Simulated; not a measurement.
Ca4H4O6 at 3 levels of theory: results, times and hardware

Ca4H4O6 has 14 atoms, and is taken here with a charge of +1 and with spin multiplicity 2. A run at the PBE0-D4/def2-SVP level (200 basis functions) needed 33 s, on 4 threads of an Arm Neoverse V2. Every run below took under five minutes.

Neighbour distances: Ca–Ca 3.14 to 4.29 Å, Ca–O 2.02 to 2.38 Å, O–H 0.96 Å. Single points, run with an electronic-structure code. Settings: def2-SVP (200 functions); unrestricted; no search from other starts. Each one ran with 4 threads of an Arm Neoverse V2.

Method   Energy (hartree)  Wall time  Notes
PBE-D4   −3162.45536       31 s       started from an earlier run
B97M-V   −3162.96960       2.4 min    started from an earlier run
PBE0-D4  −3162.61997       33 s

No ratio to PBE-D4 is drawn for B97M-V or PBE0-D4, because of different settings or a start from an earlier run.

The PBE0-D4 run was launched with:
    dft run in.yaml --threads 4 --pin off --events-out ev --progress --plain --max-ram 4787MiB

Times are wall-clock times, each measured once on a host shared with other jobs, which makes it rough. The program was a development build of December 2026, and later builds may differ in speed. Results belong to these settings; their convergence is not shown here.
